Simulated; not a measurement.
# What MP2 and CCSD(T) cost for MgSi2H2Te

MgSi2H2Te (SMILES [MgH-]1[SiH]=[Si]=[Te+]1) has 6 atoms, and is taken here as neutral and with spin multiplicity 3, which need not be its ground state. A run at the CCSD(T)/def2-SVP level (90 basis functions) took 49 s, on 1 thread of an Arm Neoverse V2. Every run below took under a minute.

Neighbour distances include: Si–Te 2.45 Å, Mg–Te 2.82 Å, Si–Si 2.30 Å, Mg–Si 2.69 Å. Single points, computed with an electronic-structure code. Settings: unrestricted; core potential. Hardware for each run: 1 thread of an Arm Neoverse V2.

| Method | Basis | Energy (hartree) | Correlation energy (hartree) | Wall time | Notes |
| --- | --- | --- | --- | --- | --- |
| MP2 | def2-TZVPP (194 functions) | −1046.49178 | −0.85630 | 25 s | 15 frozen orbitals |
| CCSD(T) | def2-SVP (90 functions) | −1045.72611 | −0.37486 | 49 s | 15 frozen orbitals |

No ratio is drawn from the two times, since the runs differ in settings.

The CCSD(T)/def2-SVP run was launched with `dft run input.yaml --threads 1 --pin off --max-ram 2610MiB --events-out events.jsonl --progress --plain --runs-dir runs`.

Each time is the wall time of a single run on a host shared with other jobs, which makes it rough. The program was a development build of December 2026, and later builds may differ in speed. Unless noted, its times include a search for a lower state from other starts. The results hold for the settings shown, and need not be converged.
